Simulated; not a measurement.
# C3H10GeOSi at 3 levels of theory: results, times and hardware

C3H10GeOSi (SMILES C[Si](C)([GeH3])C=O) has 16 atoms, and is taken here as neutral and with spin multiplicity 1. A run at the CCSD(T)/def2-SVP level (156 basis functions) took 89 s, on 2 threads of an Arm Neoverse V2.

Neighbour distances include: Ge–Si 2.39 Å, Si–C 1.88 to 1.93 Å, C–O 1.21 Å, Ge–H 1.54 Å. Single points, computed with an electronic-structure code. Hardware for each run: 2 threads of an Arm Neoverse V2.
- MP2 (def2-TZVPP, 354 functions; 18 frozen orbitals): 22 s; energy −2559.80527 hartree, correlation energy −1.12978 hartree
- CCSD(T) (def2-SVP, 156 functions; 18 frozen orbitals): 89 s; energy −2559.11286 hartree, correlation energy −1.02911 hartree

No ratio is drawn from the two times, since the runs differ in settings.

Another geometry was used too. Neighbour distances include: Ge–Si 2.35 Å, Si–C 1.91 to 1.93 Å, C–O 1.21 Å, Ge–H 1.49 to 1.50 Å. Single point, computed with an electronic-structure code. Settings: def2-SVP (156 functions); no search from other starts. r²SCAN-D4 took 4.2 s on 2 threads of an Arm Neoverse V2. Result: energy −2561.40810 hartree, HOMO–LUMO gap 3.31 eV.

The CCSD(T)/def2-SVP run was launched with `dft run input.yaml --threads 2 --pin off --max-ram 5220MiB --events-out events.jsonl --progress --plain --runs-dir runs`.

Each time is the wall time of a single run on a shared host, where other jobs can slow it. The times of the program are those of a development build of December 2026. Unless noted, its times include a search for a lower state from other starts. The results hold for the settings shown, and need not be converged.
